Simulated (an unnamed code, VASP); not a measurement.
The cost of calculations on Au3Zn

The system is a crystal of composition Au3Zn. A relaxation of cell and atoms at the r²SCAN level (4 atoms, 6×6×6 k mesh) finished in 9.5 min in VASP, with 1 MPI rank on an Intel Xeon 6975P-C (Granite Rapids).

Starting cell: 4 atoms, space group Pm-3m, edges of 3.895 Å, angles of 90°, 14.77 Å³ per atom. Relaxation of cell and atoms, run with VASP 6.6.1. Settings: plane waves to 550 eV with PAW (Au, Zn); a 6×6×6 k mesh; no spin polarisation. r²SCAN took 9.5 min with 1 MPI rank on an Intel Xeon 6975P-C (Granite Rapids). Result: relaxed volume 16.72 Å³/atom, no gap.

The time of r²SCAN includes a first relaxation with PBE, which took 3.6 min.

Starting cell: 4 atoms, space group Pm-3m, edges of 4.097 Å, angles of 90°, 17.19 Å³ per atom. Relaxation of cell and atoms, computed with the unnamed code. Settings: plane waves to 420 eV with PAW; a 12×12×12 k mesh; no spin polarisation; PBE. Result: relaxed volume 17.16 Å³/atom, no gap.

Each step of the r²SCAN run was launched with:
    mpirun -np 1 vasp_std > vasp.out

Each time is the wall time of a single run on a shared host, where other jobs can slow it. The unnamed code was a development build of December 2026. The results hold for the settings shown, and need not be converged.
